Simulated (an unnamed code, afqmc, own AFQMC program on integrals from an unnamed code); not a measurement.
# What PBE and CCSDT(Q) cost for GaGeHO

GaGeHO has 4 atoms, and is taken here as neutral and with spin multiplicity 1. A run at the CCSDT(Q)/cc-pVDZ level (73 basis functions) finished in 5.5 min in the unnamed code, on 1 thread of an Arm Neoverse N1.

Neighbour distances: Ga–Ge 2.76 Å, Ge–O 1.63 Å, Ga–H 1.78 Å. Single points, computed with the unnamed code. Settings: cc-pVDZ (73 functions). Hardware for each run: 1 thread of an Arm Neoverse N1.

| Method | Energy (hartree) | Correlation energy (hartree) | Wall time | Notes |
| --- | --- | --- | --- | --- |
| LDA | −4070.87013 | – | 2.5 s | unrestricted |
| PBE | −4076.91778 | – | 4.9 s | unrestricted |
| r²SCAN | −4077.52601 | – | 16 s | unrestricted |
| HF | −4073.94007 | – | 33 s | unrestricted |
| B3LYP | −4077.69015 | – | 9.0 s | unrestricted |
| PBE0 | −4076.98998 | – | 9.0 s | unrestricted |
| ωB97M-V | −4077.34951 | – | 38 s | unrestricted |
| B2PLYP | −4076.69997 | – | 23 s | 29 frozen orbitals; unrestricted |
| RPA@PBE | −4074.43605 | −0.55390 | 9.0 s | 29 frozen orbitals; unrestricted |
| SC-NEVPT2(8,8) | −4074.25668 | – | 41 s | frozen core |
| CCSD(T) | −4074.31427 | −0.37442 | 2.6 min | 29 frozen orbitals; unrestricted |
| CCSDT(Q) | −4074.31798 | −0.37813 | 5.5 min | 29 frozen orbitals; unrestricted |

No ratio to PBE is drawn for the higher levels, because of different settings or searches for a lower state. ⟨S²⟩ of the unrestricted determinant reaches 0.31, against 0.00 for a pure spin state. CCSDT(Q) lies 3.71 millihartree below CCSD(T).

The geometry is the same as above. Single point, computed with afqmc (an in-house AFQMC program). Settings: cc-pVDZ (73 functions); unrestricted; 14 correlated electrons; integrals made beforehand. AFQMC/HF (phaseless, with the HF trial state; statistical error 3.88 millihartree) result: energy −4074.31730 hartree.

Another geometry was used too. Neighbour distances: Ga–Ge 2.78 Å, Ge–O 1.69 Å, Ga–H 1.79 Å. The geometry need not be a minimum. Single points, computed with the unnamed code. Settings: cc-pVDZ (73 functions). Each one ran with 1 thread of an Arm Neoverse N1.

| Method | Energy (hartree) | Correlation energy (hartree) | Wall time | Notes |
| --- | --- | --- | --- | --- |
| PBE | −4076.91856 | – | 5.5 s | unrestricted |
| MP2 | −4074.31761 | −0.38372 | 3.8 s | 19 frozen orbitals |

No cost ratio is given, since the runs differ in settings.

The CCSDT(Q) run was launched with `dft run in.yaml --threads 1 --pin off --events-out ev --progress --plain --max-ram 2393MiB`.

Times are wall-clock times, each measured once on a host shared with other jobs, which makes it rough. The times of the unnamed code are those of a development build of December 2026. Unless noted, its times include a search for a lower state from other starts. The results hold for the settings shown, and need not be converged.
